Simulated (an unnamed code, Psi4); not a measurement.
# How long does CCSD(T) take for CH5Bi?

CH5Bi has 7 atoms, and is taken here with a charge of −1 and with spin multiplicity 2. A run at the CCSD(T)/def2-TZVPD level (138 basis functions) took 90 s in the unnamed code, on 4 threads of an Intel Xeon at 2.5 GHz, building on an earlier run.

Neighbour distances: C–Bi 2.29 Å, Bi–H 1.81 Å, C–H 1.09 to 1.10 Å. Single points, computed with the unnamed code. Settings: def2-TZVPD (138 functions); unrestricted; core potential. Hardware for each run: 4 threads of an Intel Xeon at 2.5 GHz.

| Method | Energy (hartree) | Correlation energy (hartree) | Wall time | Notes |
| --- | --- | --- | --- | --- |
| PBE-D4 | −255.67756 | – | 6.5 s | no search from other starts; started from an earlier run |
| r²SCAN-D4 | −255.77845 | – | 14 s | no search from other starts; started from an earlier run |
| PBE0-D4 | −255.65605 | – | 18 s |  |
| CCSD(T) | −254.92344 | −0.66419 | 90 s | 5 frozen orbitals; no search from other starts; started from an earlier run |

No ratio to PBE-D4 is drawn for r²SCAN-D4, PBE0-D4 or CCSD(T), because of different settings or a start from an earlier run. The highest filled level lies above zero in at least one run, where the extra charge is then held only by the finite basis.

Another geometry was used too. Neighbour distances: C–Bi 2.28 Å, Bi–H 1.78 Å, C–H 1.08 Å. Single points, computed with Psi4 1.11. Settings: def2-SVPD (92 functions); unrestricted; core potential.

| Method | Energy (hartree) | Correlation energy (hartree) | Notes |
| --- | --- | --- | --- |
| B2PLYP | −255.25649 | – | 5 frozen orbitals; density fitting for correlation |
| CCSD | −254.53899 | −0.35071 | 5 frozen orbitals |

The highest filled level lies above zero in at least one run, where the extra charge is then held only by the finite basis.

The CCSD(T)/def2-TZVPD run was launched with `dft run in.yaml --threads 4 --pin off --events-out ev --progress --plain --max-ram 3916MiB`.

Each time is the wall time of a single run on a host shared with other jobs, which makes it rough. The unnamed code was a development build of December 2026, and later builds may differ in speed. Unless noted, its times include a search for a lower state from other starts. The results hold for the settings shown, and need not be converged.
